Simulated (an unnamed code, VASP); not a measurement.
Li32F33 at 3 levels of theory: results, times and hardware

The system is a supercell of composition Li32F33 with a charge of −1 per cell. A run at the HSE06 level (65 atoms, 1×1×1 shifted k mesh) finished in 24 s in the unnamed code, on one NVIDIA H100 GPU and 2 threads of an AMD EPYC 7R13 (Zen 3).

Cell: 65 atoms, edges of 8.015 Å, angles of 90°, 7.92 Å³ per atom. Single points with forces, populations and analysis of states, computed with the unnamed code. Settings: a 1×1×1 shifted k mesh; no spin polarisation; symmetry off. Each one ran with one NVIDIA H100 GPU and 2 threads of an AMD EPYC 7R13 (Zen 3).

Method  Basis        Gap (eV)  Largest force (eV/Å)  Wall time  Notes
r²SCAN  PAW, 500 eV  8.76      0.041                 13 s
HSE06   PAW, 420 eV  10.16     0.053                 24 s       also fields on a grid

No cost ratio is given, since the runs differ in settings. A busy host probably lengthened the run of r²SCAN.

The cell is the same as above. Single points with forces and stress, computed with VASP 6.6.1. Settings: a 1×1×1 shifted k mesh; no spin polarisation; symmetry off. Each run used 1 MPI rank on an Intel Xeon.

Method  Basis                   Largest force (eV/Å)  Notes
PBEsol  PAW (F, Li_sv), 650 eV  0.051                 also fields on a grid
r²SCAN  PAW (F, Li_sv), 720 eV  0.077
HSE06   PAW (F, Li_sv), 650 eV  0.044                 PRECFOCK = Fast

r²SCAN and HSE06 include a first step with PBE.

Starting cell: 65 atoms, edges of 8.015 Å, angles of 90°, 7.92 Å³ per atom. Its atoms' positions may differ from those above. Relaxation of the atoms, computed with the unnamed code. Further output: populations and analysis of states. Settings: plane waves to 420 eV with PAW; a 1×1×1 shifted k mesh; no spin polarisation; symmetry off. HSE06 took 12 s on one NVIDIA GB300 GPU and 8 threads of an Arm Neoverse V2. Result: gap 10.13 eV.

The HSE06 (unnamed code, single point) run was launched with:
    dft run in.yaml --threads 2 --pin off --max-ram 20900MiB --runs-dir r --events-out ev --progress --plain --backend cuda --devices 0, --max-vram 18GiB

Each time is the wall time of a single run on a shared host, where other jobs can slow it. Other jobs may have used the GPU too. The unnamed code was a development build of December 2026, and later builds may differ in speed. Gaps lie between the cell's highest filled and lowest empty level on the k mesh. The 1×1×1 mesh is coarse, and a denser one would cost more. Results belong to these settings; their convergence is not shown here.
